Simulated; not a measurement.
# GaB2SiH4Cl: results and run times by method

GaB2SiH4Cl has 9 atoms, and is taken here as neutral and with spin multiplicity 1. A run at the r²SCAN-D4/def2-SVP level (116 basis functions) took 2.6 s, on 2 threads of an Intel Xeon Platinum 8259CL (Cascade Lake). Every run below took under ten seconds.

Neighbour distances include: Ga–Cl 2.34 Å, Ga–Si 2.74 Å, Si–Cl 2.57 Å, B–Si 1.94 Å. Single points, computed with an electronic-structure code. Each one ran with 2 threads of an Intel Xeon Platinum 8259CL (Cascade Lake).
- r²SCAN-D4 (def2-SVP, 116 functions; no search from other starts): 2.6 s; energy −2725.99838 hartree, HOMO–LUMO gap 2.57 eV
- HF (STO-3G, 50 functions): 3.9 s; energy −2692.05941 hartree

No cost ratio is given, since the runs differ in settings.

The r²SCAN-D4/def2-SVP run was launched with `dft run input.yaml --threads 2 --pin off --max-ram 4350MiB --events-out events.jsonl --progress --plain --runs-dir runs`.

Times are wall-clock times, each measured once on a host shared with other jobs, which makes it rough. The program was a development build of December 2026, and later builds may differ in speed. Unless noted, its times include a search for a lower state from other starts. The results hold for the settings shown, and need not be converged.
